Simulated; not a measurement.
# How long does PBE0 take for Sn2H3Cl2F?

Sn2H3Cl2F has 8 atoms, and is taken here as neutral and with spin multiplicity 3, which need not be its ground state. A run at the PBE0/def2-SVPD level (165 basis functions) needed 19 s, on 2 threads of an Arm Neoverse V2. Every run below took under a minute.

Neighbour distances include: Sn–Sn 3.15 Å, Sn–Cl 2.45 to 2.85 Å, Sn–F 2.01 Å, Sn–H 1.77 Å. Single point, run with an electronic-structure code. Settings: def2-SVPD (165 functions); unrestricted; core potential. PBE0 took 19 s on 2 threads of an Arm Neoverse V2. Result: energy −1449.89782 hartree.

Another geometry was used too. Neighbour distances include: Sn–Sn 3.37 Å, Sn–Cl 2.37 to 2.64 Å, Sn–F 2.08 Å, Sn–H 1.79 Å. Single point, run with an electronic-structure code. Settings: def2-SVP (117 functions); unrestricted; no search from other starts; core potential. r²SCAN-D4 took 8.7 s on 2 threads of an Arm Neoverse V2. Result: energy −1450.29984 hartree.

The PBE0/def2-SVPD run was launched with `dft run input.yaml --threads 2 --pin off --max-ram 4350MiB --events-out events.jsonl --progress --plain --runs-dir runs`.

Each time is the wall time of a single run on a shared host, where other jobs can slow it. The program was a development build of December 2026, and later builds may differ in speed. Unless noted, its times include a search for a lower state from other starts. Results belong to these settings; their convergence is not shown here.
